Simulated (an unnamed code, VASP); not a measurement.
# The cost of calculations on InSb

The system is a crystal of composition InSb. A run at the HSE06 level (2 atoms, 4×4×4 k mesh) finished in 16 min in VASP, with 1 MPI rank on an Intel Xeon Platinum 8375C (Ice Lake).

Cell: 2 atoms, space group Fm-3m, edges of 4.302 Å, angles of 60°, 28.16 Å³ per atom. Single points with fields on a grid, run with VASP 6.6.1.

| Method | Basis | k mesh | Gap (eV) | Pressure (GPa) | Net moment (μB) | Wall time | Hardware | Notes |
| --- | --- | --- | --- | --- | --- | --- | --- | --- |
| PBE | PAW (In_d, Sb), 520 eV | 6×6×6 | none | 1.6 | – | 8.4 s | 1 MPI rank, Intel Xeon Platinum 8559C (Emerald Rapids) | no spin polarisation |
| r²SCAN | PAW (In_d, Sb), 550 eV | 6×6×6 | none | 0.1 | – | 93 s | 1 MPI rank, Intel Xeon Platinum 8259CL (Cascade Lake) | no spin polarisation |
| HSE06 | PAW (In_d, Sb), 400 eV | 4×4×4 | none | 0.8 | 1.06 | 16 min | 1 MPI rank, Intel Xeon Platinum 8375C (Ice Lake) | spin-polarised; also populations |

No ratio to PBE is drawn for r²SCAN or HSE06, since the runs differ in hardware and settings. The times of r²SCAN and HSE06 include a first step with PBE, which took 25 s and 12 s.

Starting cell: 2 atoms, space group Fm-3m, edges of 4.347 Å, angles of 60°, 29.03 Å³ per atom. Relaxations of cell and atoms, computed with the unnamed code. Settings: a 12×12×12 k mesh; no spin polarisation. Hardware for each run: 2 threads of an Intel Xeon 6975P-C (Granite Rapids).

| Method | Basis | Relaxed volume (Å³/atom) | Gap (eV) | Notes |
| --- | --- | --- | --- | --- |
| PBE | PAW (an earlier set), 420 eV | 29.07 | none |  |
| r²SCAN | PAW (an earlier set), 500 eV | 28.25 | none | also fields on a grid |

Each step of the HSE06 run was launched with `mpirun -np 1 vasp_std > vasp.out`.

Each time is the wall time of a single run on a host shared with other jobs, which makes it rough. Results belong to these settings; their convergence is not shown here.
